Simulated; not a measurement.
# What HF and r²SCAN cost for C3H4B

C3H4B has 8 atoms, and is taken here as neutral and with spin multiplicity 2. A run at the r²SCAN-D4/def2-SVP level (76 basis functions) took 3.6 s, on 1 thread of an Intel Xeon Platinum 8175M (Skylake). Every run below took under ten seconds.

Neighbour distances: C–C 1.44 to 1.60 Å, B–C 1.53 to 1.74 Å, C–H 1.06 to 1.07 Å, B–H 1.15 Å. Single points, computed with an electronic-structure code. Settings: unrestricted. Each one ran with 1 thread of an Intel Xeon Platinum 8175M (Skylake).

| Method | Basis | Energy (hartree) | Wall time | Notes |
| --- | --- | --- | --- | --- |
| r²SCAN-D4 | def2-SVP (76 functions) | −141.22202 | 3.6 s | no search from other starts |
| HF | STO-3G (24 functions) | −138.71656 | 0.26 s |  |

No ratio is drawn from the two times, since the runs differ in settings.

The r²SCAN-D4/def2-SVP run was launched with `dft run input.yaml --threads 1 --pin off --max-ram 2610MiB --events-out events.jsonl --progress --plain --runs-dir runs`.

Each time is the wall time of a single run on a shared host, where other jobs can slow it. The program was a development build of December 2026, and later builds may differ in speed. Unless noted, its times include a search for a lower state from other starts. Results belong to these settings; their convergence is not shown here.
